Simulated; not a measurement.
# CH3AlI at 4 levels of theory: results, times and hardware

CH3AlI (SMILES [CH2][AlH][I]) has 6 atoms, and is taken here as neutral and with spin multiplicity 2. A run at the CCSD(T)/def2-SVP level (73 basis functions) needed 31 s, on 1 thread of an AMD EPYC (Zen 3). Every run below took under a minute.

Neighbour distances: Al–I 2.48 Å, Al–C 1.92 Å, Al–H 1.58 Å, C–H 1.10 Å. Single points, run with an electronic-structure code. Settings: unrestricted; core potential. Each one ran with 1 thread of an AMD EPYC (Zen 3).

| Method | Basis | Energy (hartree) | Correlation energy (hartree) | Dipole (D) | Wall time | Notes |
| --- | --- | --- | --- | --- | --- | --- |
| PBE0 | def2-TZVPD (166 functions) | −579.91583 | – | 1.77 | 33 s | also forces |
| MP2 | def2-TZVPP (165 functions) | −578.95450 | −0.71197 | – | 15 s | 10 frozen orbitals |
| CCSD(T) | def2-SVP (73 functions) | −578.43790 | −0.33406 | – | 31 s | 10 frozen orbitals |

No ratio to PBE0/def2-TZVPD is drawn for MP2/def2-TZVPP or CCSD(T)/def2-SVP, since the runs differ in settings.

Another geometry was used too. Neighbour distances: Al–I 2.53 Å, Al–C 1.93 Å, Al–H 1.53 Å, C–H 1.09 Å. Single point, computed with an electronic-structure code. Settings: def2-SVP (73 functions); unrestricted; no search from other starts; core potential. r²SCAN-D4 took 8.2 s on 1 thread of an AMD EPYC (Zen 3). Result: energy −579.98998 hartree.

The CCSD(T)/def2-SVP run was launched with `dft run input.yaml --threads 1 --pin off --max-ram 2610MiB --events-out events.jsonl --progress --plain --runs-dir runs`.

Each time is the wall time of a single run on a host shared with other jobs, which makes it rough. The times of the program are those of a development build of December 2026. Unless noted, its times include a search for a lower state from other starts. The results hold for the settings shown, and need not be converged.
